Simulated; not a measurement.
# Timings for C2H8NO2Sc: HF and r²SCAN

C2H8NO2Sc has 14 atoms, and is taken here as neutral and with spin multiplicity 3, which need not be its ground state. A run at the r²SCAN-D4/def2-SVP level (141 basis functions) finished in 14 s, on 2 threads of an Arm Neoverse V2. Every run below took under a minute.

Neighbour distances include: Sc–O 1.93 Å, Sc–N 2.09 Å, Sc–C 2.81 to 2.94 Å, C–N 1.33 to 1.45 Å. Single points, run with an electronic-structure code. Settings: unrestricted. Each run used 2 threads of an Arm Neoverse V2.
- r²SCAN-D4 (def2-SVP, 141 functions; no search from other starts): 14 s; energy −1046.41173 hartree
- HF (STO-3G, 51 functions): 2.1 s; energy −1033.10194 hartree

No cost ratio is given, since the runs differ in settings.

The r²SCAN-D4/def2-SVP run was launched with `dft run input.yaml --threads 2 --pin off --max-ram 6090MiB --events-out events.jsonl --progress --plain --runs-dir runs`.

Times are wall-clock times, each measured once on a host shared with other jobs, which makes it rough. The times of the program are those of a development build of December 2026. Unless noted, its times include a search for a lower state from other starts. Results belong to these settings; their convergence is not shown here.
